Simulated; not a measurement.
# CHCaFO: results and run times by method

CHCaFO (SMILES [F][Ca-]1[CH+][O]1) has 5 atoms, and is taken here as neutral and with spin multiplicity 1. A run at the CCSD(T)/def2-TZVPP level (143 basis functions) took 49 s, on 1 thread of an Arm Neoverse V2. Every run below took under a minute.

Neighbour distances include: Ca–F 1.98 Å, Ca–O 2.26 Å, Ca–C 2.36 Å, C–O 1.26 Å. Single points, computed with an electronic-structure code. Each run used 1 thread of an Arm Neoverse V2.

| Method | Basis | Energy (hartree) | Correlation energy (hartree) | HOMO–LUMO gap (eV) | Dipole (D) | Wall time | Notes |
| --- | --- | --- | --- | --- | --- | --- | --- |
| PBE0 | def2-TZVPD (162 functions) | −891.11476 | – | 4.41 | 2.78 | 5.1 s | also forces |
| CCSD(T) | def2-TZVPP (143 functions) | −890.55557 | −0.89507 | – | – | 49 s | 8 frozen orbitals |

No cost ratio is given, since the runs differ in settings.

Another geometry was used too. Neighbour distances include: Ca–F 1.87 Å, Ca–O 2.23 Å, Ca–C 3.05 Å, C–O 1.20 Å. Single point, computed with an electronic-structure code. Settings: def2-SVP (71 functions); no search from other starts. r²SCAN-D4 took 3.0 s on 1 thread of an Arm Neoverse V2. Result: energy −890.96495 hartree.

The CCSD(T)/def2-TZVPP run was launched with `dft run input.yaml --threads 1 --pin off --max-ram 2610MiB --events-out events.jsonl --progress --plain --runs-dir runs`.

Times are wall-clock times, each measured once on a host shared with other jobs, which makes it rough. The program was a development build of December 2026, and later builds may differ in speed. Unless noted, its times include a search for a lower state from other starts. Results belong to these settings; their convergence is not shown here.
